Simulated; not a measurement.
# What PBE and PBE0 cost for C12H16Zr

C12H16Zr has 29 atoms, and is taken here with a charge of −1 and with spin multiplicity 2. A run at the PBE0-D4/def2-SVP level (279 basis functions) finished in 38 s, on 4 threads of an Arm Neoverse V1. Every run below took under a minute.

Neighbour distances: Zr–C 2.47 to 2.54 Å, C–C 1.43 to 1.50 Å, Zr–H 1.88 Å, C–H 1.10 to 1.11 Å. Single points, computed with an electronic-structure code. Settings: def2-SVP (279 functions); unrestricted; no search from other starts; core potential. Hardware for each run: 4 threads of an Arm Neoverse V1.
- LDA (started from an earlier run): 7.5 s; energy −509.24382 hartree
- PBE-D4 (started from an earlier run): 16 s; energy −513.09242 hartree
- PBE0-D4: 38 s; energy −513.13264 hartree

No ratio to PBE-D4 is drawn for PBE0-D4, since the runs differ in settings. The highest filled level lies above zero in at least one run, where the extra charge is then held only by the finite basis.

The PBE0-D4 run was launched with `dft run in.yaml --threads 4 --pin off --events-out ev --progress --plain --max-ram 6963MiB`.

Each time is the wall time of a single run on a host shared with other jobs, which makes it rough. The program was a development build of December 2026, and later builds may differ in speed. The results hold for the settings shown, and need not be converged.
